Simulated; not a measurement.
# Timings for Mg2F4: PBE, CCSD(T) and more

Mg2F4 has 6 atoms, and is taken here with a charge of +1 and with spin multiplicity 2. A run at the CCSD(T)/def2-SVP level (92 basis functions) took 28 s, on 4 threads of an Arm Neoverse V2, building on an earlier run.

Neighbour distances: Mg–Mg 2.90 Å, Mg–F 1.76 to 1.90 Å. Single points, run with an electronic-structure code. Settings: unrestricted; no search from other starts; started from an earlier run. Each run used 4 threads of an Arm Neoverse V2.

| Method | Basis | Energy (hartree) | Correlation energy (hartree) | Wall time | Notes |
| --- | --- | --- | --- | --- | --- |
| PBE-D4 | def2-TZVP (188 functions) | −799.01985 | – | 6.0 s |  |
| r²SCAN-D4 | def2-TZVP (188 functions) | −799.43009 | – | 16 s |  |
| PBE0-D4 | def2-TZVP (188 functions) | −799.02433 | – | 8.0 s |  |
| CCSD(T) | def2-SVP (92 functions) | −797.24122 | −0.79586 | 28 s | 6 frozen orbitals |

No ratio to PBE-D4/def2-TZVP is drawn for r²SCAN-D4/def2-TZVP, PBE0-D4/def2-TZVP or CCSD(T)/def2-SVP, because of different settings or a start from an earlier run.

The CCSD(T)/def2-SVP run was launched with `dft run in.yaml --threads 4 --pin off --events-out ev --progress --plain --max-ram 3916MiB`.

Each time is the wall time of a single run on a shared host, where other jobs can slow it. The times of the program are those of a development build of December 2026. The results hold for the settings shown, and need not be converged.
